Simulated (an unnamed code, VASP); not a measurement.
Timings for CuAlCl4: r²SCAN

The system is a crystal of composition CuAlCl4. A relaxation of cell and atoms at the r²SCAN+rVV10 level (12 atoms, 4×4×2 k mesh) took 1.8 min in the unnamed code, on one NVIDIA H100 GPU and 2 threads of an AMD EPYC 7R13 (Zen 3).

Starting cell: 12 atoms, space group P-42c, edges of 5.414, 5.414 and 9.878 Å, angles of 90°, 24.12 Å³ per atom. Relaxation of cell and atoms, run with the unnamed code. Settings: plane waves to 500 eV with PAW; a 4×4×2 k mesh; no spin polarisation. r²SCAN+rVV10 took 1.8 min on one NVIDIA H100 GPU and 2 threads of an AMD EPYC 7R13 (Zen 3). Result: relaxed volume 23.38 Å³/atom, gap 3.10 eV.

Another cell: 12 atoms, space group P-42c, edges of 5.435, 5.435 and 9.977 Å, angles of 90°, 24.56 Å³ per atom. Single point with forces, stress and field gradients, computed with VASP 6.6.1. Settings: plane waves to 520 eV with PAW (Al, Cl, Cu); a 5×5×3 k mesh; no spin polarisation; PBE+U (U = 6 eV on Cu). Result: gap 3.88 eV, pressure 1.8 GPa, largest force 0.126 eV/Å.

Times are wall-clock times, each measured once on a shared host, where other jobs can slow it. Other jobs may have used the GPU too. The times of the unnamed code are those of a development build of December 2026. Gaps are read on the k mesh, which can miss the band edges. The results hold for the settings shown, and need not be converged.
